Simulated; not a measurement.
# BSi6 at 3 levels of theory: results, times and hardware

BSi6 has 7 atoms, and is taken here with a charge of −1 and with spin multiplicity 1. A run at the PBE0-D4/def2-TZVPD level (295 basis functions) finished in 10 s, on 4 threads of an Arm Neoverse V1.

Neighbour distances: Si–Si 2.34 to 2.45 Å, B–Si 1.91 to 2.23 Å. Single points, run with an electronic-structure code. Settings: def2-TZVPD (295 functions); no search from other starts. Each run used 4 threads of an Arm Neoverse V1.

| Method | Energy (hartree) | HOMO–LUMO gap (eV) | Wall time | Notes |
| --- | --- | --- | --- | --- |
| PBE-D4 | −1760.99845 | 0.62 | 6.0 s | started from an earlier run |
| BHLYP-D4 | −1761.82151 | 3.19 | 15 s | started from an earlier run |
| PBE0-D4 | −1761.12906 | 1.90 | 10 s |  |

No ratio to PBE-D4 is drawn for BHLYP-D4 or PBE0-D4, because of different settings or a start from an earlier run.

The PBE0-D4 run was launched with `dft run in.yaml --threads 4 --pin off --events-out ev --progress --plain --max-ram 4787MiB`.

Each time is the wall time of a single run on a host shared with other jobs, which makes it rough. The program was a development build of December 2026, and later builds may differ in speed. Results belong to these settings; their convergence is not shown here.
